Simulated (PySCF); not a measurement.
C4H10O2SSi at 2 levels of theory: results, times and hardware

C4H10O2SSi (SMILES CSC1CO[SiH2]OC1) has 18 atoms, and is taken here as neutral and with spin multiplicity 1. An NMR calculation at the WP04/pcSseg-1 level (200 basis functions) took 48 s in PySCF, on 1 thread of an Arm Neoverse V1. Every run below took under a minute.

Neighbour distances include: C–S 1.82 Å, Si–O 1.63 Å, C–O 1.40 Å, C–C 1.52 Å. NMR calculation with field gradients and fields on a grid, run with PySCF 2.14.0 (with in-house routines). Settings: pcSseg-1 (200 functions); density fitting; continuum solvent, cyclohexane. WP04 took 48 s on 1 thread of an Arm Neoverse V1. Result: mean C shielding 119.8 ppm, mean H shielding 28.59 ppm, HOMO–LUMO gap 6.57 eV.

Another geometry was used too. Neighbour distances include: C–S 1.81 to 1.82 Å, Si–O 1.64 Å, C–O 1.42 Å, C–C 1.54 Å. Single point, computed with PySCF 2.14.0 (with in-house routines). Settings: def2-SVP (170 functions); density fitting. B97-D took 24 s on 1 thread of an Arm Neoverse V1. Result: energy −995.95751 hartree, HOMO–LUMO gap 5.23 eV, dipole 1.68 D.

Times are wall-clock times, each measured once on a host shared with other jobs, which makes it rough. Results belong to these settings; their convergence is not shown here.
